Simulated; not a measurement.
# How long does r²SCAN take for C4H10OP2?

C4H10OP2 (SMILES C=CP(C)(=O)CP) has 17 atoms, and is taken here as neutral and with spin multiplicity 1. A run at the r²SCAN-D4/def2-SVP level (156 basis functions) needed 1.9 s, on 4 threads of an Arm Neoverse V2. Every run below took under ten seconds.

Neighbour distances include: P–O 1.47 Å, C–P 1.81 to 1.86 Å, C–C 1.32 Å, P–H 1.39 to 1.40 Å. Single points, run with an electronic-structure code. Hardware for each run: 4 threads of an Arm Neoverse V2.
- r²SCAN-D4 (def2-SVP, 156 functions; no search from other starts): 1.9 s; energy −915.79551 hartree
- HF (STO-3G, 53 functions): 0.20 s; energy −902.97074 hartree

No cost ratio is given, since the runs differ in settings.

The r²SCAN-D4/def2-SVP run was launched with `dft run input.yaml --threads 4 --pin off --max-ram 7830MiB --events-out events.jsonl --progress --plain --runs-dir runs`.

Times are wall-clock times, each measured once on a host shared with other jobs, which makes it rough. The times of the program are those of a development build of December 2026. Unless noted, its times include a search for a lower state from other starts. Results belong to these settings; their convergence is not shown here.
